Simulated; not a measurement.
# The cost of calculations on Al8Cl20

The system is a slab of composition Al8Cl20. A run at the r²SCAN level (28 atoms, 5×4×1 k mesh) finished in 67 s, on 4 threads of an Intel Xeon 6975P-C (Granite Rapids). Every run below took under five minutes.

Cell: 28 atoms, edges of 5.934, 8.163 and 28.234 Å, angles of 90°, 90° and 97.4°. Single points with forces and stress, run with an electronic-structure code. Settings: a 5×4×1 k mesh; no spin polarisation. Each run used 4 threads of an Intel Xeon 6975P-C (Granite Rapids).
- PBEsol (plane waves to 420 eV with PAW): 31 s; gap 1.06 eV, largest force 1.338 eV/Å
- r²SCAN (plane waves to 500 eV with PAW; also fields on a grid): 67 s; gap 1.31 eV, largest force 1.390 eV/Å

No cost ratio is given, since the runs differ in settings. The forces show that the atoms are well away from equilibrium.

The r²SCAN run was launched with `dft run input.yaml --threads 4 --pin off --max-ram 10240MiB --backend cpu --events-out ev --progress --plain --runs-dir out`.

Each time is the wall time of a single run on a host shared with other jobs, which makes it rough. The times of the program are those of a development build of December 2026. Gaps lie between the cell's highest filled and lowest empty level on the k mesh. The results hold for the settings shown, and need not be converged.
